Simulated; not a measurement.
The cost of calculations on C3H4ClFNa

C3H4ClFNa has 10 atoms, and is taken here with a charge of +1 and with spin multiplicity 1. A run at the MP2/def2-SVP level needed 11 s, on 1 thread of an Arm Neoverse N1. Every run below took under a minute.

Neighbour distances: C–Cl 1.74 Å, C–F 1.33 Å, C–C 1.33 to 1.49 Å, C–H 1.09 to 1.10 Å. No bond of normal length joins C3H4ClF and Na, which come within 2.97 Å. Single point with forces, run with an electronic-structure code. Settings: def2-SVP. PBE0-D4 took 4.7 s on 1 thread of an Intel Xeon Platinum 8488C (Sapphire Rapids). Result: energy −837.98031 hartree.

Another geometry was used too. Neighbour distances: C–Cl 1.74 Å, C–F 1.34 Å, C–C 1.34 to 1.49 Å, C–H 1.09 to 1.10 Å. No bond of normal length joins C3H4ClF and Na, which come within 4.73 Å. Single point with forces, computed with an electronic-structure code. Settings: def2-SVP. MP2 took 11 s on 1 thread of an Arm Neoverse N1. Result: energy −836.86463 hartree, correlation energy −0.72464 hartree.

The MP2 run was launched with:
    dft run input.yaml --threads 1 --pin off --max-ram 2560MiB --backend cpu --events-out ev --progress --plain --runs-dir out

Each time is the wall time of a single run on a shared host, where other jobs can slow it. The times of the program are those of a development build of December 2026. Unless noted, its times include a search for a lower state from other starts. The results hold for the settings shown, and need not be converged.
